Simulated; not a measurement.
# Timings for GeSiNH6: r²SCAN, PBE0 and more

GeSiNH6 (SMILES N[SiH2][GeH2+]) has 9 atoms, and is taken here with a charge of +1 and with spin multiplicity 1. A run at the PBE0/def2-TZVPD level (188 basis functions) finished in 4.2 s, on 2 threads of an Intel Xeon Platinum 8259CL (Cascade Lake).

Neighbour distances include: Ge–Si 2.68 Å, Si–N 1.69 Å, Ge–H 1.57 Å, Si–H 1.46 Å. Single points, run with an electronic-structure code. Hardware for each run: 2 threads of an Intel Xeon 6975P-C (Granite Rapids).

| Method | Basis | Energy (hartree) | HOMO–LUMO gap (eV) | Wall time | Notes |
| --- | --- | --- | --- | --- | --- |
| r²SCAN-D4 | def2-SVP (94 functions) | −2424.10246 | 2.23 | 0.76 s | no search from other starts |
| HF | STO-3G (38 functions) | −2394.39398 | – | 0.12 s |  |

No ratio is drawn from the two times, since the runs differ in settings.

Another geometry was used too. Neighbour distances include: Ge–Si 2.39 Å, Si–N 1.75 Å, Ge–H 1.56 Å, Si–H 1.51 to 1.52 Å. Single point, run with an electronic-structure code. Settings: def2-TZVPD (188 functions). PBE0 took 4.2 s on 2 threads of an Intel Xeon Platinum 8259CL (Cascade Lake). Result: energy −2424.12837 hartree.

The PBE0/def2-TZVPD run was launched with `dft run input.yaml --threads 2 --pin off --max-ram 4350MiB --events-out events.jsonl --progress --plain --runs-dir runs`.

Each time is the wall time of a single run on a host shared with other jobs, which makes it rough. The times of the program are those of a development build of December 2026. Unless noted, its times include a search for a lower state from other starts. Results belong to these settings; their convergence is not shown here.
